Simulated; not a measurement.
# C8H11Ga: results and run times by method

C8H11Ga has 20 atoms, and is taken here as neutral and with spin multiplicity 3, which need not be its ground state. A run at the PBE0-D4/def2-TZVP level (362 basis functions) took 8.0 s, on one NVIDIA H100 GPU and 2 threads of an AMD EPYC 7R13 (Zen 3). Every run below took under a minute.

Neighbour distances: Ga–C 1.98 Å, C–C 1.40 to 1.42 Å, C–H 1.10 to 1.11 Å. Single points, computed with an electronic-structure code. Settings: def2-TZVP (362 functions); unrestricted; no search from other starts. Each run used one NVIDIA H100 GPU and 2 threads of an AMD EPYC 7R13 (Zen 3).

| Method | Energy (hartree) | Wall time | Notes |
| --- | --- | --- | --- |
| PBE-D4 | −2235.60154 | 10 s | started from an earlier run |
| r²SCAN-D4 | −2236.10800 | 6.0 s | started from an earlier run |
| PBE0-D4 | −2235.67751 | 8.0 s |  |

No ratio to PBE-D4 is drawn for r²SCAN-D4 or PBE0-D4, because of different settings or a start from an earlier run.

The PBE0-D4 run was launched with `dft run in.yaml --threads 2 --pin off --events-out ev --progress --plain --max-ram 32768MiB --backend cuda --devices 0, --max-vram 18GiB`.

Each time is the wall time of a single run on a host shared with other jobs, which makes it rough. Other jobs may have used the GPU too. The times of the program are those of a development build of December 2026. Results belong to these settings; their convergence is not shown here.
